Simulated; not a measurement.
# How long does CCSD(T) take for C10H13Rh?

C10H13Rh has 24 atoms, and is taken here as neutral and with spin multiplicity 1. A run at the CCSD(T)/def2-SVP level (236 basis functions) took 6.0 s, on one NVIDIA H100 GPU and 2 threads of an AMD EPYC 7R13 (Zen 3), building on an earlier run. Every run below took under ten seconds.

Neighbour distances: Rh–C 2.11 to 2.29 Å, C–C 1.43 to 1.50 Å, C–H 1.10 to 1.11 Å. Single points, computed with an electronic-structure code. Settings: no search from other starts. Each run used one NVIDIA H100 GPU and 2 threads of an AMD EPYC 7R13 (Zen 3).

| Method | Basis | Energy (hartree) | Correlation energy (hartree) | HOMO–LUMO gap (eV) | Dipole (D) | Wall time | Notes |
| --- | --- | --- | --- | --- | --- | --- | --- |
| PBE-D4 | def2-TZVP (428 functions) | −499.16545 | – | 3.23 | – | 2.1 s | density fitting; core potential; started from an earlier run |
| r²SCAN-D4 | def2-TZVP (428 functions) | −499.44950 | – | 3.52 | – | 2.7 s | density fitting; core potential; started from an earlier run |
| HF | STO-3G (90 functions) | −5021.32828 | – | 13.64 | – | 1.1 s |  |
| BHLYP-D4 | def2-TZVP (428 functions) | −499.24016 | – | 7.26 | – | 2.2 s | density fitting; core potential; started from an earlier run |
| PBE0-D4 | def2-TZVP (428 functions) | −499.15878 | – | 5.29 | 0.87 | 2.8 s | density fitting; core potential; started from an earlier run; also forces |
| r²SCANh-D4 | def2-TZVP (428 functions) | −499.40611 | – | 4.31 | – | 2.7 s | density fitting; core potential; started from an earlier run |
| MP2 | def2-TZVP (428 functions) | −498.30898 | −2.26488 | – | – | 2.6 s | 10 frozen orbitals; core potential; started from an earlier run |
| RPA@PBE | def2-TZVP (428 functions) | −499.28202 | −3.35909 | – | – | 4.4 s | 10 frozen orbitals; core potential; started from an earlier run |
| CCSD(T) | def2-SVP (236 functions) | −497.56419 | −1.96614 | – | – | 6.0 s | 10 frozen orbitals; core potential; started from an earlier run |

No ratio to PBE-D4/def2-TZVP is drawn for the higher levels, because of different settings or a start from an earlier run.

The CCSD(T)/def2-SVP run was launched with `dft run in.yaml --threads 2 --pin off --events-out ev --progress --plain --max-ram 22528MiB --backend cuda --devices 0, --max-vram 18GiB`.

Each time is the wall time of a single run on a host shared with other jobs, which makes it rough. Other jobs may have used the GPU too. The program was a development build of December 2026, and later builds may differ in speed. Results belong to these settings; their convergence is not shown here.
